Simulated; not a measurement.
# CuPBrF3 at 3 levels of theory: results, times and hardware

CuPBrF3 has 6 atoms, and is taken here as neutral and with spin multiplicity 1. A run at the CCSD(T)/def2-SVP level (123 basis functions) took 57 s, on 2 threads of an Arm Neoverse V1.

Neighbour distances: P–Br 2.18 Å, Cu–P 2.11 Å, Cu–F 1.74 Å, P–F 1.58 Å. Single points, computed with an electronic-structure code. Hardware for each run: 2 threads of an Arm Neoverse V1.

| Method | Basis | Energy (hartree) | Correlation energy (hartree) | Wall time | Notes |
| --- | --- | --- | --- | --- | --- |
| MP2 | def2-TZVPP (247 functions) | −4852.73900 | −2.08118 | 13 s | 22 frozen orbitals |
| CCSD(T) | def2-SVP (123 functions) | −4850.89738 | −1.32179 | 57 s | 22 frozen orbitals |

No ratio is drawn from the two times, since the runs differ in settings.

Another geometry was used too. Neighbour distances: P–Br 2.18 Å, Cu–P 2.16 Å, Cu–F 1.70 Å, P–F 1.60 Å. Single point, computed with an electronic-structure code. Settings: def2-SVP (123 functions); no search from other starts. r²SCAN-D4 took 3.3 s on 2 threads of an Arm Neoverse V1. Result: energy −4854.61251 hartree, HOMO–LUMO gap 3.43 eV.

The CCSD(T)/def2-SVP run was launched with `dft run input.yaml --threads 2 --pin off --max-ram 5220MiB --events-out events.jsonl --progress --plain --runs-dir runs`.

Each time is the wall time of a single run on a shared host, where other jobs can slow it. The times of the program are those of a development build of December 2026. Unless noted, its times include a search for a lower state from other starts. Results belong to these settings; their convergence is not shown here.
